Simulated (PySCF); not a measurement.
# C11H14 at 2 levels of theory: results, times and hardware

C11H14 (SMILES Cc1ccc2c(c1)CCCC2) has 25 atoms, and is taken here as neutral and with spin multiplicity 1. An NMR calculation at the PBE0/pcSseg-1 level (257 basis functions) needed 2.6 min in PySCF, on 1 thread of an Intel Xeon at 2.5 GHz. Every run below took under five minutes.

Neighbour distances: C–C 1.39 to 1.52 Å, C–H 1.09 to 1.11 Å. NMR calculations, computed with PySCF 2.14.0 (with in-house routines). Settings: pcSseg-1 (257 functions); density fitting.

| Method | Mean C shielding (ppm) | Mean H shielding (ppm) | HOMO–LUMO gap (eV) | Wall time | Hardware | Notes |
| --- | --- | --- | --- | --- | --- | --- |
| PBE0 | 97.3 | 27.95 | 6.40 | 2.6 min | 1 thread, Intel Xeon at 2.5 GHz | continuum solvent, dichloromethane |
| ωB97X-D | 97.0 | 28.18 | 9.86 | 43 s | 2 threads, Intel Xeon Platinum 8375C (Ice Lake) |  |

No cost ratio is given, since the runs differ in hardware and settings.

Times are wall-clock times, each measured once on a shared host, where other jobs can slow it. Results belong to these settings; their convergence is not shown here.
